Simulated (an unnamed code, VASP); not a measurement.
The cost of calculations on Y2AsN3

The system is a crystal of composition Y2AsN3. A relaxation of cell and atoms at the r²SCAN+rVV10 level (6 atoms, 10×10×10 k mesh) needed 6.9 min in the unnamed code, on 2 threads of an Arm Neoverse V1.

Starting cell: 6 atoms, space group Imm2, edges of 6.601 Å, angles of 147.1°, 45° and 150.2°, 12.92 Å³ per atom. Relaxation of cell and atoms, computed with the unnamed code. Settings: plane waves to 500 eV with PAW; a 10×10×10 k mesh; no spin polarisation. r²SCAN+rVV10 took 6.9 min on 2 threads of an Arm Neoverse V1. Result: relaxed volume 13.07 Å³/atom, gap 0.75 eV.

The cell is the same as at the start above. Single point with forces and stress, run with VASP 6.6.1. Settings: plane waves to 600 eV with PAW (As, N, Y_sv); an 8×8×8 k mesh; no spin polarisation; PBEsol. Result: gap 0.67 eV, pressure 0.2 GPa, largest force 0.052 eV/Å.

The r²SCAN+rVV10 run was launched with:
    dft run input.yaml --threads 2 --pin off --max-ram 2211MiB --backend cpu --events-out ev --progress --plain --runs-dir out

Times are wall-clock times, each measured once on a host shared with other jobs, which makes it rough. The unnamed code was a development build of December 2026, and later builds may differ in speed. Gaps are read on the k mesh, which can miss the band edges. Results belong to these settings; their convergence is not shown here.
